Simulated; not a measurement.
# The cost of calculations on ZnBSiH5S

ZnBSiH5S has 9 atoms, and is taken here with a charge of +1 and with spin multiplicity 2. A run at the B2GP-PLYP/aug-cc-pVDZ level (181 basis functions) took 22 s, on 4 threads of an AMD EPYC 7B13 (Zen 3).

Neighbour distances include: Zn–S 2.19 Å, Zn–B 2.06 Å, Si–S 2.12 Å, Si–H 1.49 Å. Single points, computed with an electronic-structure code. Each run used 4 threads of an AMD EPYC 7B13 (Zen 3).

| Method | Basis | Energy (hartree) | Wall time | Notes |
| --- | --- | --- | --- | --- |
| ωB97M-V | aug-pcseg-2 (342 functions) | −2494.50266 | 92 s | restricted open-shell; also forces |
| B2GP-PLYP | aug-cc-pVDZ (181 functions) | −2493.93083 | 22 s | 16 frozen orbitals; unrestricted |

No cost ratio is given, since the runs differ in settings.

The B2GP-PLYP/aug-cc-pVDZ run was launched with `dft run in.yaml --threads 4 --pin off --events-out ev --progress --plain --max-ram 10444MiB`.

Times are wall-clock times, each measured once on a shared host, where other jobs can slow it. The times of the program are those of a development build of December 2026. Unless noted, its times include a search for a lower state from other starts. Results belong to these settings; their convergence is not shown here.
